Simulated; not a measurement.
# What PBE and CCSD(T) cost for BeO

BeO has 2 atoms, and is taken here with a charge of +1 and with spin multiplicity 6, which need not be its ground state. A run at the CCSD(T)/def2-QZVPP level (93 basis functions) took 0.96 s, on 4 threads of an Intel Xeon 6975P-C (Granite Rapids). Every run below took under ten seconds.

Neighbour distances: Be–O 1.86 Å. Single points, computed with an electronic-structure code. Settings: def2-QZVPP (93 functions); unrestricted.

| Method | Energy (hartree) | Correlation energy (hartree) | Wall time | Hardware | Notes |
| --- | --- | --- | --- | --- | --- |
| BLYP | −89.04875 | – | 0.78 s | 1 thread, Intel Xeon 6975P-C (Granite Rapids) |  |
| PBE | −88.95426 | – | 0.69 s | 1 thread, Intel Xeon 6975P-C (Granite Rapids) |  |
| B97M-V | −89.06722 | – | 2.8 s | 1 thread, Intel Xeon 6975P-C (Granite Rapids) |  |
| r²SCAN | −89.03992 | – | 1.2 s | 1 thread, Intel Xeon 6975P-C (Granite Rapids) |  |
| HF | −88.79318 | – | 0.24 s | 1 thread, Intel Xeon 6975P-C (Granite Rapids) |  |
| B3LYP | −89.07261 | – | 0.66 s | 1 thread, Intel Xeon 6975P-C (Granite Rapids) |  |
| PBE0 | −88.97674 | – | 0.54 s | 1 thread, Intel Xeon 6975P-C (Granite Rapids) |  |
| ωB97M-V | −89.03875 | – | 1.8 s | 1 thread, Intel Xeon 6975P-C (Granite Rapids) |  |
| B2PLYP | −89.01809 | – | 1.0 s | 1 thread, Intel Xeon 6975P-C (Granite Rapids) | 2 frozen orbitals |
| CCSD(T) | −88.92563 | −0.13245 | 0.96 s | 4 threads, Intel Xeon 6975P-C (Granite Rapids) | 2 frozen orbitals |

No ratio to PBE is drawn for the higher levels, because of different hardware or searches for a lower state.

The CCSD(T) run was launched with `dft run in.yaml --threads 4 --pin off --events-out ev --progress --plain --max-ram 9574MiB`.

Times are wall-clock times, each measured once on a host shared with other jobs, which makes it rough. The program was a development build of December 2026, and later builds may differ in speed. Unless noted, its times include a search for a lower state from other starts. The results hold for the settings shown, and need not be converged.
